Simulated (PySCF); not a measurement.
# Si2N3H9 at 5 levels of theory: results, times and hardware

Si2N3H9 (SMILES N[SiH2][SiH](N)N) has 14 atoms, and is taken here as neutral and with spin multiplicity 1. A run at the CCSD(T)/cc-pVDZ level (123 basis functions) needed 3.0 min in PySCF, on 1 thread of an Intel Xeon at 2.7 GHz. Every run below took under five minutes.

Neighbour distances: Si–Si 2.30 Å, Si–N 1.73 Å, Si–H 1.47 to 1.50 Å, N–H 1.01 Å. Single points, computed with PySCF 2.14.0. Hardware for each run: 1 thread of an Intel Xeon at 2.7 GHz.

| Method | Basis | Energy (hartree) | Correlation energy (hartree) | HOMO–LUMO gap (eV) | Dipole (D) | Wall time | Notes |
| --- | --- | --- | --- | --- | --- | --- | --- |
| TPSS | 6-311G** (160 functions) | −748.85182 | – | 4.44 | 2.34 | 3.2 min | also forces |
| HF | def2-SVP (123 functions) | −746.20462 | – | 12.81 | 2.60 | 27 s | also forces |
| B3LYP | 6-31G* (101 functions) | −748.70602 | – | 5.87 | 2.53 | 79 s | Cartesian functions; also forces |
| PBE0 | def2-SVP (123 functions) | −747.96388 | – | 6.36 | 2.36 | 82 s | also forces |
| CCSD(T) | cc-pVDZ (123 functions) | −747.31160 | −0.79662 | – | – | 3.0 min | 13 frozen orbitals |

No ratio to TPSS/6-311G** is drawn for B3LYP/6-31G*, PBE0/def2-SVP or CCSD(T)/cc-pVDZ, since the runs differ in settings.

The CCSD(T)/cc-pVDZ run was launched with `OMP_NUM_THREADS=1 python input.py`.

Each time is the wall time of a single run on a host shared with other jobs, which makes it rough. The results hold for the settings shown, and need not be converged.
